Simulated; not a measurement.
Timings for CH4AlFGe: LDA, CCSD(T) and more

CH4AlFGe (SMILES F[CH]1[AlH][GeH2]1) has 8 atoms, and is taken here as neutral and with spin multiplicity 1. A run at the CCSD(T)/def2-TZVPP level (208 basis functions) needed 2.6 min, on 2 threads of an Arm Neoverse V1.

Neighbour distances include: Al–Ge 2.40 Å, Ge–C 2.04 Å, Al–C 1.94 Å, C–F 1.37 Å. Single points, computed with an electronic-structure code. Each run used 2 threads of an Arm Neoverse V1.

Method      Basis                       Energy (hartree)  Correlation energy (hartree)  HOMO–LUMO gap (eV)  Dipole (D)  Wall time  Notes
LDA         def2-TZVPP (208 functions)  −2454.55448       –                             2.66                –           2.5 s
revPBE-D4   def2-TZVPP (208 functions)  −2459.53554       –                             2.80                –           3.6 s
B97M-V      def2-TZVPP (208 functions)  −2459.29679       –                             3.13                –           14 s
r²SCAN-D4   def2-TZVPP (208 functions)  −2459.67412       –                             3.17                1.96        8.5 s      also forces
HSE06-D4    def2-TZVPP (208 functions)  −2459.24668       –                             3.71                –           6.5 s
PBE0-D4     def2-TZVPP (208 functions)  −2459.25875       –                             4.47                –           6.5 s
r²SCAN0-D4  def2-TZVPP (208 functions)  −2459.62988       –                             4.71                –           9.6 s
PBE-QIDH    def2-TZVPP (208 functions)  −2458.81399       –                             –                   –           9.0 s      16 frozen orbitals
MP2         def2-QZVPP (393 functions)  −2458.00133       −1.05240                      –                   –           39 s       16 frozen orbitals
RPA@PBE     def2-TZVPP (208 functions)  −2458.03445       −1.21003                      –                   –           8.0 s      16 frozen orbitals
CCSD(T)     def2-TZVPP (208 functions)  −2457.69788       −0.80394                      –                   –           2.6 min    16 frozen orbitals

On like hardware and at like settings, PBE-QIDH/def2-TZVPP took about 3.7 times as long as LDA/def2-TZVPP, RPA@PBE/def2-TZVPP about 3.3 times and CCSD(T)/def2-TZVPP about 62 times. No ratio to LDA/def2-TZVPP is drawn for r²SCAN-D4/def2-TZVPP or MP2/def2-QZVPP, since the runs differ in settings.

The CCSD(T)/def2-TZVPP run was launched with:
    dft run in.yaml --threads 2 --pin off --events-out ev --progress --plain --max-ram 4352MiB

Each time is the wall time of a single run on a host shared with other jobs, which makes it rough. The times of the program are those of a development build of December 2026. Unless noted, its times include a search for a lower state from other starts. The results hold for the settings shown, and need not be converged.
